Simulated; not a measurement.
C4H7FO: results and run times by method

C4H7FO (SMILES CC1(CF)CO1) has 13 atoms, and is taken here as neutral and with spin multiplicity 1. A run at the CCSD(T)/def2-TZVPP level (284 basis functions) needed 6.4 min, on 4 threads of an Arm Neoverse V1. Every run below took under ten minutes.

Neighbour distances: C–F 1.38 Å, C–O 1.42 Å, C–C 1.46 to 1.50 Å, C–H 1.09 to 1.10 Å. Single points, computed with an electronic-structure code. Each one ran with 4 threads of an Arm Neoverse V1.

Method        Basis                       Energy (hartree)  Correlation energy (hartree)  HOMO–LUMO gap (eV)  Dipole (D)  Wall time  Notes
BLYP-D4       def2-TZVPP (284 functions)  −331.71363        –                             6.69                –           2.4 s
revPBE-D4     def2-TZVPP (284 functions)  −331.72313        –                             6.80                –           2.5 s
B97M-V        def2-TZVPP (284 functions)  −331.74467        –                             7.50                –           11 s
r²SCAN-D4     def2-TZVPP (284 functions)  −331.62616        –                             7.70                0.63        6.0 s      also forces
CAM-B3LYP-D4  def2-TZVPP (284 functions)  −331.66974        –                             11.60               –           4.0 s
HSE06-D4      def2-TZVPP (284 functions)  −331.42303        –                             8.56                –           3.6 s
PBE0-D4       def2-TZVPP (284 functions)  −331.44039        –                             9.34                –           3.4 s
PBE-QIDH      def2-TZVPP (284 functions)  −331.38727        –                             –                   –           7.5 s      6 frozen orbitals
MP2           def2-QZVPP (552 functions)  −331.19476        −1.24368                      –                   –           35 s       6 frozen orbitals
RPA@PBE       def2-TZVPP (284 functions)  −331.70823        −1.83653                      –                   –           7.0 s      6 frozen orbitals
CCSD(T)       def2-TZVPP (284 functions)  −331.17501        −1.23883                      –                   –           6.4 min    6 frozen orbitals

At the same numerical settings on the same kind of machine, PBE-QIDH/def2-TZVPP took about 3.1 times as long as BLYP-D4/def2-TZVPP, RPA@PBE/def2-TZVPP about 2.9 times and CCSD(T)/def2-TZVPP about 160 times. No ratio to BLYP-D4/def2-TZVPP is drawn for r²SCAN-D4/def2-TZVPP or MP2/def2-QZVPP, since the runs differ in settings.

The CCSD(T)/def2-TZVPP run was launched with:
    dft run in.yaml --threads 4 --pin off --events-out ev --progress --plain --max-ram 10444MiB

Times are wall-clock times, each measured once on a host shared with other jobs, which makes it rough. The program was a development build of December 2026, and later builds may differ in speed. Unless noted, its times include a search for a lower state from other starts. Results belong to these settings; their convergence is not shown here.
